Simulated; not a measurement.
# What LDA and B3LYP cost for BH3OF

BH3OF has 6 atoms, and is taken here as neutral and with spin multiplicity 2. A geometry optimisation at the B3LYP-D4/def2-SVP level (57 basis functions) took 28 s, on 1 thread of an Arm Neoverse V1. Every run below took under a minute.

Neighbour distances at the start: B–F 1.32 Å, B–O 1.34 Å, O–H 0.96 Å, H–H 0.72 Å. No bond of normal length joins BHOF and H2, which come within 2.39 Å. Geometry optimisation, run with an electronic-structure code. Settings: def2-SVP (57 functions); unrestricted. B3LYP-D4 took 28 s on 1 thread of an Arm Neoverse V1. Result: energy −201.57648 hartree, dipole 2.11 D.

Neighbour distances at the start: B–F 1.32 Å, B–O 1.34 Å, O–H 0.99 Å, H–H 0.73 Å. No bond of normal length joins BHOF and H2, which come within 2.39 Å. Geometry optimisation, run with an electronic-structure code. Settings: 6-31G* (51 functions); unrestricted. LDA took 16 s on 1 thread of an Arm Neoverse V1. Result: energy −200.22318 hartree, dipole 1.68 D.

The B3LYP-D4/def2-SVP run was launched with `dft run input.yaml --threads 1 --pin off --max-ram 2048MiB --backend cpu --events-out ev --progress --plain --runs-dir out`.

Times are wall-clock times, each measured once on a host shared with other jobs, which makes it rough. The program was a development build of December 2026, and later builds may differ in speed. Unless noted, its times include a search for a lower state from other starts. The results hold for the settings shown, and need not be converged.
